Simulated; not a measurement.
Ga63O96 at 3 levels of theory: results, times and hardware

The system is a supercell of composition Ga63O96. A run at the HSE06 level (159 atoms, 1×1×1 shifted k mesh) took 6.8 min, on one NVIDIA GB300 GPU and 8 threads of an Arm Neoverse V2. Every run below took under ten minutes.

Cell: 159 atoms, edges of 12.456, 12.333 and 11.754 Å, angles of 90°, 103.7° and 90°, 11.03 Å³ per atom. Single points with forces, computed with an electronic-structure code. Settings: a 1×1×1 k mesh; spin-polarised; total moment held. Each one ran with one NVIDIA H100 GPU and 4 threads of an AMD EPYC 7R13 (Zen 3).

Method  Basis                         Gap (eV)  Largest force (eV/Å)  Net moment (μB)  Wall time  Notes
PBE     PAW (an earlier set), 420 eV  0.10      0.023                 3.00             7.7 s      started from an earlier run
r²SCAN  PAW (an earlier set), 500 eV  0.29      0.616                 3.00             15 s

No ratio is drawn from the two times, since the runs differ in settings.

Another structure of this composition: 159 atoms, edges of 12.277, 12.189 and 11.621 Å, angles of 90°, 103.7° and 90°, 10.63 Å³ per atom. Single point with forces, populations and analysis of states, run with an electronic-structure code. Settings: plane waves to 420 eV with PAW; a 1×1×1 shifted k mesh; spin-polarised; symmetry off. HSE06 took 6.8 min on one NVIDIA GB300 GPU and 8 threads of an Arm Neoverse V2. Result: gap 0.54 eV, largest force 1.542 eV/Å, net moment 3.00 μB.

The forces show that the atoms are well away from equilibrium.

The HSE06 run was launched with:
    dft run in.yaml --threads 8 --pin off --max-ram 118750MiB --runs-dir r --events-out ev --progress --plain --backend cuda --devices 0,

Times are wall-clock times, each measured once on a shared host, where other jobs can slow it. Other jobs may have used the GPU too. The times of the program are those of a development build of December 2026. With spin, its times can include a search for a lower state. Gaps lie between the cell's highest filled and lowest empty level on the k mesh. The results hold for the settings shown, and need not be converged.
